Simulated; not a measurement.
# CH6BKSi: results and run times by method

CH6BKSi has 10 atoms, and is taken here as neutral and with spin multiplicity 1. A run at the r²SCAN-D4/def2-SVP level (100 basis functions) took 2.1 s, on 2 threads of an Arm Neoverse V2. Every run below took under ten seconds.

Neighbour distances include: K–C 2.82 Å, K–B 2.78 Å, Si–C 1.86 Å, B–C 1.48 Å. Single points, computed with an electronic-structure code. Each run used 2 threads of an Arm Neoverse V2.
- r²SCAN-D4 (def2-SVP, 100 functions; no search from other starts): 2.1 s; energy −955.64673 hartree
- HF (STO-3G, 38 functions): 0.14 s; energy −943.94170 hartree

No cost ratio is given, since the runs differ in settings.

The r²SCAN-D4/def2-SVP run was launched with `dft run input.yaml --threads 2 --pin off --max-ram 4350MiB --events-out events.jsonl --progress --plain --runs-dir runs`.

Each time is the wall time of a single run on a host shared with other jobs, which makes it rough. The program was a development build of December 2026, and later builds may differ in speed. Unless noted, its times include a search for a lower state from other starts. The results hold for the settings shown, and need not be converged.
